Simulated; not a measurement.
# What BLYP and CCSD(T) cost for CO2Zn

CO2Zn has 4 atoms, and is taken here as neutral and with spin multiplicity 1. A run at the CCSD(T)/def2-TZVPP level (157 basis functions) needed 45 s, on 2 threads of an Intel Xeon at 2.5 GHz.

Neighbour distances: C–O 1.16 Å. No bond of normal length joins CO2 and Zn, which come within 3.70 Å. Single points, run with an electronic-structure code. Each one ran with 2 threads of an Intel Xeon at 2.5 GHz.

| Method | Basis | Energy (hartree) | Correlation energy (hartree) | HOMO–LUMO gap (eV) | Dipole (D) | Wall time | Notes |
| --- | --- | --- | --- | --- | --- | --- | --- |
| BLYP-D4 | def2-TZVPP (157 functions) | −1968.15136 | – | 4.56 | – | 6.5 s |  |
| revPBE-D4 | def2-TZVPP (157 functions) | −1967.90941 | – | 4.56 | – | 6.0 s |  |
| B97M-V | def2-TZVPP (157 functions) | −1967.66780 | – | 4.56 | – | 17 s |  |
| r²SCAN-D4 | def2-TZVPP (157 functions) | −1967.95481 | – | 5.09 | 0.12 | 11 s | also forces |
| HSE06-D4 | def2-TZVPP (157 functions) | −1967.60345 | – | 5.18 | – | 13 s |  |
| PBE0-D4 | def2-TZVPP (157 functions) | −1967.61326 | – | 5.95 | – | 8.6 s |  |
| ωB97X-V | def2-TZVPP (157 functions) | −1967.82431 | – | 9.75 | – | 18 s |  |
| B2PLYP | def2-TZVPP (157 functions) | −1967.66811 | – | – | – | 14 s | 12 frozen orbitals |
| MP2 | def2-QZVPP (271 functions) | −1966.74125 | −1.17082 | – | – | 33 s | 12 frozen orbitals |
| RPA@PBE | def2-TZVPP (157 functions) | −1966.95800 | −1.50604 | – | – | 12 s | 12 frozen orbitals |
| CCSD(T) | def2-TZVPP (157 functions) | −1966.60431 | −1.08196 | – | – | 45 s | 12 frozen orbitals |

At the same numerical settings on the same kind of machine, B2PLYP/def2-TZVPP took about 0.85 times as long as B97M-V/def2-TZVPP, RPA@PBE/def2-TZVPP about 0.73 times and CCSD(T)/def2-TZVPP about 2.7 times. A ratio under one can come from fewer iterations or a quieter host. No ratio to B97M-V/def2-TZVPP is drawn for HSE06-D4/def2-TZVPP, PBE0-D4/def2-TZVPP or MP2/def2-QZVPP, because of different settings or possibly different loads on the hosts.

The CCSD(T)/def2-TZVPP run was launched with `dft run in.yaml --threads 2 --pin off --events-out ev --progress --plain --max-ram 4352MiB`.

Times are wall-clock times, each measured once on a host shared with other jobs, which makes it rough. The times of the program are those of a development build of December 2026. Unless noted, its times include a search for a lower state from other starts. The results hold for the settings shown, and need not be converged.
